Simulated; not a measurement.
# How long does CCSD(T) take for CH4F2NSi?

CH4F2NSi (SMILES C[Si]([NH])(F)F) has 9 atoms, and is taken here as neutral and with spin multiplicity 2. A run at the CCSD(T)/def2-SVP level (94 basis functions) needed 16 s, on 2 threads of an Intel Xeon 6975P-C (Granite Rapids). Every run below took under a minute.

Neighbour distances include: Si–F 1.61 Å, Si–N 1.76 Å, Si–C 1.85 Å, N–H 1.03 Å. Single points, run with an electronic-structure code. Settings: unrestricted. Each one ran with 2 threads of an Intel Xeon 6975P-C (Granite Rapids).
- PBE0 (def2-TZVPD, 233 functions; also forces): 7.2 s; energy −584.26992 hartree, dipole 0.93 D
- MP2 (def2-TZVPP, 222 functions; 9 frozen orbitals): 12 s; energy −583.69937 hartree, correlation energy −0.95706 hartree
- CCSD(T) (def2-SVP, 94 functions; 9 frozen orbitals): 16 s; energy −583.04159 hartree, correlation energy −0.78780 hartree

No ratio to PBE0/def2-TZVPD is drawn for MP2/def2-TZVPP or CCSD(T)/def2-SVP, since the runs differ in settings.

Another geometry was used too. Neighbour distances include: Si–F 1.59 to 1.61 Å, Si–N 1.66 Å, Si–C 1.93 Å, N–H 1.01 Å. Single point, run with an electronic-structure code. Settings: def2-SVP (94 functions); unrestricted; no search from other starts. r²SCAN-D4 took 1.7 s on 2 threads of an Intel Xeon 6975P-C (Granite Rapids). Result: energy −584.04354 hartree.

The CCSD(T)/def2-SVP run was launched with `dft run input.yaml --threads 2 --pin off --max-ram 4350MiB --events-out events.jsonl --progress --plain --runs-dir runs`.

Times are wall-clock times, each measured once on a shared host, where other jobs can slow it. The times of the program are those of a development build of December 2026. Unless noted, its times include a search for a lower state from other starts. Results belong to these settings; their convergence is not shown here.
